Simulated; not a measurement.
How long does PBE0 take for GaSb2?

GaSb2 has 3 atoms, and is taken here with a charge of +1 and with spin multiplicity 1. A run at the PBE0-D4/def2-TZVP level (148 basis functions) took 1.9 s, on 4 threads of an Arm Neoverse V2, building on an earlier run. Every run below took under ten seconds.

Neighbour distances: Sb–Sb 2.57 Å, Ga–Sb 2.93 Å. Single points, computed with an electronic-structure code. Settings: def2-TZVP (148 functions); no search from other starts; core potential; started from an earlier run. Each one ran with 4 threads of an Arm Neoverse V2.

Method     Energy (hartree)  HOMO–LUMO gap (eV)  Wall time
PBE-D4     −2404.85834       0.68                1.1 s
r²SCAN-D4  −2405.31009       0.84                2.4 s
PBE0-D4    −2404.90161       1.99                1.9 s

No ratio to PBE-D4 is drawn for r²SCAN-D4 or PBE0-D4, because of a start from an earlier run.

The PBE0-D4 run was launched with:
    dft run in.yaml --threads 4 --pin off --events-out ev --progress --plain --max-ram 3916MiB

Each time is the wall time of a single run on a host shared with other jobs, which makes it rough. The program was a development build of December 2026, and later builds may differ in speed. Results belong to these settings; their convergence is not shown here.
